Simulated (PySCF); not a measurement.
# What PBE and PBE0 cost for C3H7FSi

C3H7FSi (SMILES C=C[SiH2]CF) has 12 atoms, and is taken here as neutral and with spin multiplicity 1. An NMR calculation at the PBE0/pcSseg-1 level (127 basis functions) finished in 9.4 s in PySCF, on 1 thread of an Arm Neoverse V1. Every run below took under a minute.

Neighbour distances include: Si–C 1.88 to 1.92 Å, C–F 1.38 Å, C–C 1.32 Å, Si–H 1.47 Å. NMR calculations, run with PySCF 2.14.0 (with in-house routines). Settings: density fitting. Each run used 1 thread of an Arm Neoverse V1.
- PBE (pcSseg-1, 127 functions; continuum solvent, methanol): 7.1 s; mean C shielding 61.0 ppm, mean H shielding 25.95 ppm, HOMO–LUMO gap 5.28 eV
- PBE0 (pcSseg-1, 127 functions; also field gradients): 9.4 s; mean C shielding 66.2 ppm, mean H shielding 26.23 ppm, HOMO–LUMO gap 7.52 eV
- mPW1PW91 (cc-pVTZ, 252 functions): 22 s; mean C shielding 70.0 ppm, mean H shielding 26.31 ppm, HOMO–LUMO gap 7.50 eV

No ratio to PBE/pcSseg-1 is drawn for PBE0/pcSseg-1 or mPW1PW91/cc-pVTZ, since the runs differ in settings.

Each time is the wall time of a single run on a shared host, where other jobs can slow it. Results belong to these settings; their convergence is not shown here.
